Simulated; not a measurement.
# C2H6CdO at 3 levels of theory: results, times and hardware

C2H6CdO has 10 atoms, and is taken here with a charge of −1 and with spin multiplicity 2. A run at the PBE0-D4/def2-TZVPD level (208 basis functions) needed 18 s, on 4 threads of an Intel Xeon at 2.5 GHz, building on an earlier run.

Neighbour distances: Cd–O 1.98 Å, Cd–C 2.09 Å, C–O 1.38 Å, C–H 1.10 to 1.11 Å. Single points, computed with an electronic-structure code. Settings: def2-TZVPD (208 functions); unrestricted; no search from other starts; core potential; started from an earlier run. Hardware for each run: 4 threads of an Intel Xeon at 2.5 GHz.
- PBE-D4: 13 s; energy −322.65495 hartree
- r²SCAN-D4: 21 s; energy −322.80486 hartree
- PBE0-D4: 18 s; energy −322.64878 hartree

No ratio to PBE-D4 is drawn for r²SCAN-D4 or PBE0-D4, because of a start from an earlier run. The highest filled level lies above zero in at least one run, where the extra charge is then held only by the finite basis.

The PBE0-D4 run was launched with `dft run in.yaml --threads 4 --pin off --events-out ev --progress --plain --max-ram 3916MiB`.

Times are wall-clock times, each measured once on a host shared with other jobs, which makes it rough. The program was a development build of December 2026, and later builds may differ in speed. Results belong to these settings; their convergence is not shown here.
